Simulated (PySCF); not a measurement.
# Timings for C4H7O: M06-L and ωB97X

C4H7O (SMILES C1=C[OH+]CC1) has 12 atoms, and is taken here with a charge of +1 and with spin multiplicity 1. A run at the ωB97X-D3(BJ)/def2-TZVP level (197 basis functions) needed 11 s in PySCF, on 1 thread of an Arm Neoverse V2. Every run below took under a minute.

Neighbour distances: C–O 1.45 to 1.51 Å, C–C 1.32 to 1.52 Å, O–H 0.98 Å, C–H 1.09 to 1.10 Å. Single points, computed with PySCF 2.14.0 (with in-house routines). Settings: def2-TZVP (197 functions); density fitting. Each one ran with 1 thread of an Arm Neoverse V2.

| Method | Energy (hartree) | HOMO–LUMO gap (eV) | Wall time |
| --- | --- | --- | --- |
| M06-L | −231.58223 | 5.92 | 34 s |
| ωB97X-D3(BJ) | −231.71689 | 12.30 | 11 s |

No cost ratio is given, since the runs differ in settings.

Times are wall-clock times, each measured once on a host shared with other jobs, which makes it rough. The results hold for the settings shown, and need not be converged.
